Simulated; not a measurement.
# What HF and r²SCAN cost for GeSi2NH

GeSi2NH (SMILES [SiH-]1[N+]2=[Ge]=[Si]12) has 5 atoms, and is taken here as neutral and with spin multiplicity 1. A run at the r²SCAN-D4/def2-SVP level (87 basis functions) took 1.2 s, on 2 threads of an Intel Xeon Platinum 8375C (Ice Lake). Every run below took under ten seconds.

Neighbour distances include: Ge–Si 2.42 Å, Ge–N 1.75 Å, Si–Si 2.37 Å, Si–N 1.77 to 1.80 Å. Single points, run with an electronic-structure code. Hardware for each run: 2 threads of an Intel Xeon Platinum 8375C (Ice Lake).
- r²SCAN-D4 (def2-SVP, 87 functions; no search from other starts): 1.2 s; energy −2710.71855 hartree, HOMO–LUMO gap 1.71 eV
- HF (STO-3G, 42 functions): 0.28 s; energy −2677.19211 hartree

No ratio is drawn from the two times, since the runs differ in settings.

The r²SCAN-D4/def2-SVP run was launched with `dft run input.yaml --threads 2 --pin off --max-ram 4350MiB --events-out events.jsonl --progress --plain --runs-dir runs`.

Times are wall-clock times, each measured once on a host shared with other jobs, which makes it rough. The program was a development build of December 2026, and later builds may differ in speed. Unless noted, its times include a search for a lower state from other starts. Results belong to these settings; their convergence is not shown here.
